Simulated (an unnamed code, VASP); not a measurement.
Timings for Cs2W3SeO12: PBE, r²SCAN and more

The system is a periodic cell of composition Cs2W3SeO12. A relaxation of cell and atoms at the r²SCAN level (36 atoms, 6×6×2 k mesh) took 8.7 min in the unnamed code, on 8 threads of an Intel Xeon Platinum 8375C (Ice Lake).

Starting cell: 36 atoms, space group P6_3, edges of 7.336, 7.336 and 13.212 Å, angles of 90°, 90° and 120°, 17.11 Å³ per atom. Relaxations of cell and atoms, run with the unnamed code. Settings: a 6×6×2 k mesh; no spin polarisation. Hardware for each run: 8 threads of an Intel Xeon Platinum 8375C (Ice Lake).

Method      Basis        Relaxed volume (Å³/atom)  Gap (eV)  Wall time
PBE-D3(BJ)  PAW, 420 eV  16.39                     2.77      8.9 min
PBEsol      PAW, 420 eV  16.01                     2.72      12 min
r²SCAN      PAW, 500 eV  16.17                     3.10      8.7 min

No ratio to PBE-D3(BJ) is drawn for r²SCAN, since the runs differ in settings.

Another cell: 36 atoms, space group P6_3, edges of 7.360, 7.360 and 13.162 Å, angles of 90°, 90° and 120°, 17.15 Å³ per atom. Single points with forces, stress and field gradients, computed with VASP 6.6.1. Settings: plane waves to 520 eV with PAW (Cs_sv, O, Se, W_sv); a 4×4×2 k mesh; no spin polarisation. Each one ran with one NVIDIA H100 GPU and 1 MPI rank on an Intel Xeon Platinum 8481C (Sapphire Rapids).

Method  Gap (eV)  Pressure (GPa)  Largest force (eV/Å)
PBE     2.76      −0.4            0.082
r²SCAN  3.05      −4.3            0.744

From PBE to r²SCAN the gap goes from 2.76 to 3.05 eV.

The r²SCAN (unnamed code) run was launched with:
    dft run input.yaml --threads 8 --pin off --max-ram 22528MiB --backend cpu --events-out ev --progress --plain --runs-dir out

Each time is the wall time of a single run on a shared host, where other jobs can slow it. The unnamed code was a development build of December 2026, and later builds may differ in speed. Gaps are read on the k mesh, which can miss the band edges. The results hold for the settings shown, and need not be converged.
